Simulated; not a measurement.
# How long does PBE0 take for C5H11F3Ti?

C5H11F3Ti has 20 atoms, and is taken here as neutral and with spin multiplicity 3, which need not be its ground state. A run at the PBE0-D4/def2-TZVP level (359 basis functions) needed 54 s, on 4 threads of an Arm Neoverse V2. Every run below took under five minutes.

Neighbour distances: Ti–F 1.75 to 1.76 Å, Ti–C 2.05 Å, C–C 1.54 Å, C–H 1.11 to 1.12 Å. Single points, run with an electronic-structure code. Settings: def2-TZVP (359 functions); unrestricted; no search from other starts. Each one ran with 4 threads of an Arm Neoverse V2.

| Method | Energy (hartree) | Wall time | Notes |
| --- | --- | --- | --- |
| PBE-D4 | −1345.71013 | 27 s | started from an earlier run |
| r²SCAN-D4 | −1346.21304 | 66 s | started from an earlier run |
| PBE0-D4 | −1345.75431 | 54 s |  |

No ratio to PBE-D4 is drawn for r²SCAN-D4 or PBE0-D4, because of different settings or a start from an earlier run.

The PBE0-D4 run was launched with `dft run in.yaml --threads 4 --pin off --events-out ev --progress --plain --max-ram 4787MiB`.

Times are wall-clock times, each measured once on a host shared with other jobs, which makes it rough. The times of the program are those of a development build of December 2026. Results belong to these settings; their convergence is not shown here.
